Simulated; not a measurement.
C2H21N5NiOS at 5 levels of theory: results, times and hardware

C2H21N5NiOS has 31 atoms, and is taken here with a charge of +1 and with spin multiplicity 2. A run at the B3LYP-D4/def2-TZVP level (456 basis functions) took 9.5 s, on one NVIDIA H100 GPU and 2 threads of an AMD EPYC 7R13 (Zen 3), building on an earlier run.

Neighbour distances include: Ni–O 2.10 Å, Ni–N 2.13 to 2.14 Å, S–O 1.56 Å, C–S 1.80 Å. Single points, run with an electronic-structure code. Settings: def2-TZVP (456 functions); unrestricted; no search from other starts; density fitting; started from an earlier run. Each one ran with one NVIDIA H100 GPU and 2 threads of an AMD EPYC 7R13 (Zen 3).

Method      Energy (hartree)  Wall time
PBE-D4      −2343.50140       8.5 s
r²SCAN-D4   −2344.15051       11 s
B3LYP-D4    −2344.53363       9.5 s
LC-ωPBE     −2343.85162       16 s
r²SCANh-D4  −2344.09718       13 s

No ratio to PBE-D4 is drawn for the higher levels, because of a start from an earlier run. ⟨S²⟩ of the unrestricted determinant reaches 1.15, against 0.75 for a pure spin state. A busy host probably lengthened these runs.

The B3LYP-D4 run was launched with:
    dft run in.yaml --threads 2 --pin off --events-out ev --progress --plain --max-ram 22528MiB --backend cuda --devices 0, --max-vram 18GiB

Each time is the wall time of a single run on a host shared with other jobs, which makes it rough. Other jobs may have used the GPU too. The times of the program are those of a development build of December 2026. Results belong to these settings; their convergence is not shown here.
